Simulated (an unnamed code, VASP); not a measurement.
# The cost of calculations on BaWO4

The system is a crystal of composition BaWO4. A relaxation of cell and atoms at the r²SCAN+rVV10 level (6 atoms, 4×4×8 k mesh) took 56 min in VASP, with 1 MPI rank on an AMD EPYC (Zen 5).

Starting cell: 6 atoms, space group Cmmm, edges of 5.501, 5.501 and 3.133 Å, angles of 90°, 90° and 90.7°, 15.80 Å³ per atom. Relaxation of cell and atoms, run with VASP 6.6.1. Settings: plane waves to 660 eV with PAW (Ba_sv, O, W_sv); a 4×4×8 k mesh; no spin polarisation. r²SCAN+rVV10 took 56 min with 1 MPI rank on an AMD EPYC (Zen 5). Result: relaxed volume 16.14 Å³/atom, gap 1.73 eV.

The time of r²SCAN+rVV10 includes a first relaxation with PBE, which took 9.3 min.

Starting cell: 6 atoms, space group P1, edges of 5.629, 5.508 and 3.136 Å, angles of 91°, 90.6° and 90.7°, 16.20 Å³ per atom. Relaxation of cell and atoms, computed with the unnamed code. Settings: plane waves to 420 eV with PAW; a 4×4×6 k mesh; no spin polarisation; PBEsol. Result: relaxed volume 18.64 Å³/atom, gap 4.66 eV.

Each step of the r²SCAN+rVV10 run was launched with `mpirun -np 1 vasp_std > vasp.out`.

Times are wall-clock times, each measured once on a shared host, where other jobs can slow it. The unnamed code was a development build of December 2026. Gaps are read on the k mesh, which can miss the band edges. Results belong to these settings; their convergence is not shown here.
